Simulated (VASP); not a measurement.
# In3Te5 at 2 levels of theory: results, times and hardware

The system is a crystal of composition In3Te5. A run at the r²SCAN level (8 atoms, 12×12×2 k mesh) finished in 27 min in VASP, with 1 MPI rank on an Intel Xeon.

Cell: 8 atoms, space group P-3m1, edges of 4.322, 4.322 and 15.609 Å, angles of 90°, 90° and 120°, 31.56 Å³ per atom. Single points with forces and stress, run with VASP 6.6.1. Settings: a 12×12×2 k mesh; no spin polarisation.
- PBE (plane waves to 500 eV with PAW (In_d, Te)): 6.4 min with 1 MPI rank on an AMD EPYC (Zen 5); no gap, pressure 0.0 GPa, largest force 0.012 eV/Å
- r²SCAN (plane waves to 550 eV with PAW (In_d, Te)): 27 min with 1 MPI rank on an Intel Xeon; no gap, pressure −1.0 GPa, largest force 0.285 eV/Å

No cost ratio is given, since the runs differ in hardware and settings. The time of r²SCAN includes a first step with PBE, which took 8.5 min.

Each step of the r²SCAN run was launched with `mpirun -np 1 vasp_std > vasp.out`.

Times are wall-clock times, each measured once on a host shared with other jobs, which makes it rough. Results belong to these settings; their convergence is not shown here.
